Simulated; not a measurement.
# The cost of calculations on CH6Si

CH6Si has 8 atoms, and is taken here as neutral and with spin multiplicity 3, which need not be its ground state. A run at the CCSDT(Q)/cc-pVDZ level (62 basis functions) took 8.0 s, on one NVIDIA H100 GPU and 2 threads of an AMD EPYC 7R13 (Zen 3). Every run below took under a minute.

Neighbour distances: Si–H 1.48 Å, C–H 1.08 Å. No bond of normal length joins SiH4 and CH2, which come within 1.79 Å. The geometry need not be a minimum. Single points, run with an electronic-structure code. Settings: cc-pVDZ (62 functions).

| Method | Energy (hartree) | Correlation energy (hartree) | Dipole (D) | Wall time | Hardware | Notes |
| --- | --- | --- | --- | --- | --- | --- |
| PBE | −330.79346 | – | – | 1.2 s | 1 thread, AMD EPYC 7R13 (Zen 3) | unrestricted |
| r²SCAN | −330.96623 | – | 0.51 | 2.5 s | 1 thread, AMD EPYC 7R13 (Zen 3) | unrestricted; also forces |
| HF | −330.15010 | – | – | 0.40 s | 1 thread, AMD EPYC 7R13 (Zen 3) | unrestricted |
| B3LYP | −331.04650 | – | – | 1.5 s | 1 thread, AMD EPYC 7R13 (Zen 3) | unrestricted |
| PBE0 | −330.84003 | – | 0.56 | 1.7 s | 1 thread, AMD EPYC 7R13 (Zen 3) | unrestricted; also forces |
| r²SCAN0 | −330.96290 | – | – | 2.5 s | 1 thread, AMD EPYC 7R13 (Zen 3) | unrestricted |
| B2PLYP | −330.83203 | – | – | 1.7 s | 1 thread, AMD EPYC 7R13 (Zen 3) | 6 frozen orbitals; unrestricted |
| RPA@PBE | −330.58315 | −0.45773 | – | 1.5 s | 1 thread, AMD EPYC 7R13 (Zen 3) | 6 frozen orbitals; unrestricted |
| MRCISD+Q(10,10) | −330.42269 | – | – | 19 s | 1 × NVIDIA H100 + 2 threads, AMD EPYC 7R13 (Zen 3) | frozen core; restricted open-shell |
| CCSD(T) | −330.42315 | −0.27305 | – | 9.0 s | 1 thread, AMD EPYC 7R13 (Zen 3) | 6 frozen orbitals; unrestricted; also forces |
| CCSDT(Q) | −330.42442 | −0.27432 | – | 8.0 s | 1 × NVIDIA H100 + 2 threads, AMD EPYC 7R13 (Zen 3) | 6 frozen orbitals; unrestricted |

No ratio to PBE is drawn for the higher levels, because of different hardware or settings or searches for a lower state. CCSDT(Q) lies 1.27 millihartree below CCSD(T).

The CCSDT(Q) run was launched with `dft run in.yaml --threads 2 --pin off --events-out ev --progress --plain --max-ram 16896MiB --backend cuda --devices 0, --max-vram 18GiB`.

Each time is the wall time of a single run on a host shared with other jobs, which makes it rough. Other jobs may have used the GPU too. The program was a development build of December 2026, and later builds may differ in speed. Unless noted, its times include a search for a lower state from other starts. Results belong to these settings; their convergence is not shown here.
